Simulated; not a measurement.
# The cost of calculations on GaSi2H7S

GaSi2H7S (SMILES [SiH3][S][GaH][SiH3]) has 11 atoms, and is taken here as neutral and with spin multiplicity 1. A run at the CCSD(T)/def2-TZVPP level (272 basis functions) needed 2.6 min, on 4 threads of an Arm Neoverse V2.

Neighbour distances include: Ga–S 2.21 Å, Ga–Si 2.40 Å, Si–S 2.14 Å, Ga–H 1.57 Å. Single points, computed with an electronic-structure code. Hardware for each run: 4 threads of an Arm Neoverse V2.

| Method | Basis | Energy (hartree) | Correlation energy (hartree) | HOMO–LUMO gap (eV) | Dipole (D) | Wall time | Notes |
| --- | --- | --- | --- | --- | --- | --- | --- |
| LDA | def2-TZVPP (272 functions) | −2899.53456 | – | 3.65 | – | 1.3 s |  |
| revPBE-D4 | def2-TZVPP (272 functions) | −2906.00955 | – | 3.83 | – | 2.1 s |  |
| B97M-V | def2-TZVPP (272 functions) | −2905.70498 | – | 4.15 | – | 9.0 s |  |
| r²SCAN-D4 | def2-TZVPP (272 functions) | −2906.22897 | – | 4.20 | 1.05 | 5.5 s | also forces |
| CAM-B3LYP-D4 | def2-TZVPP (272 functions) | −2906.46313 | – | 7.83 | – | 4.4 s |  |
| HSE06-D4 | def2-TZVPP (272 functions) | −2905.66444 | – | 4.88 | – | 4.1 s |  |
| PBE0-D4 | def2-TZVPP (272 functions) | −2905.68688 | – | 5.64 | – | 3.7 s |  |
| PBE-QIDH | def2-TZVPP (272 functions) | −2905.08542 | – | – | – | 6.0 s | 24 frozen orbitals |
| MP2 | def2-QZVPP (509 functions) | −2903.82139 | −0.94218 | – | – | 22 s | 24 frozen orbitals |
| RPA@PBE | def2-TZVPP (272 functions) | −2903.91493 | −1.18468 | – | – | 4.5 s | 24 frozen orbitals |
| CCSD(T) | def2-TZVPP (272 functions) | −2903.55881 | −0.74886 | – | – | 2.6 min | 24 frozen orbitals |

At the same numerical settings on the same kind of machine, PBE-QIDH/def2-TZVPP took about 4.6 times as long as LDA/def2-TZVPP, RPA@PBE/def2-TZVPP about 3.5 times and CCSD(T)/def2-TZVPP about 120 times. No ratio to LDA/def2-TZVPP is drawn for r²SCAN-D4/def2-TZVPP or MP2/def2-QZVPP, since the runs differ in settings.

The CCSD(T)/def2-TZVPP run was launched with `dft run in.yaml --threads 4 --pin off --events-out ev --progress --plain --max-ram 10444MiB`.

Times are wall-clock times, each measured once on a shared host, where other jobs can slow it. The times of the program are those of a development build of December 2026. Unless noted, its times include a search for a lower state from other starts. Results belong to these settings; their convergence is not shown here.
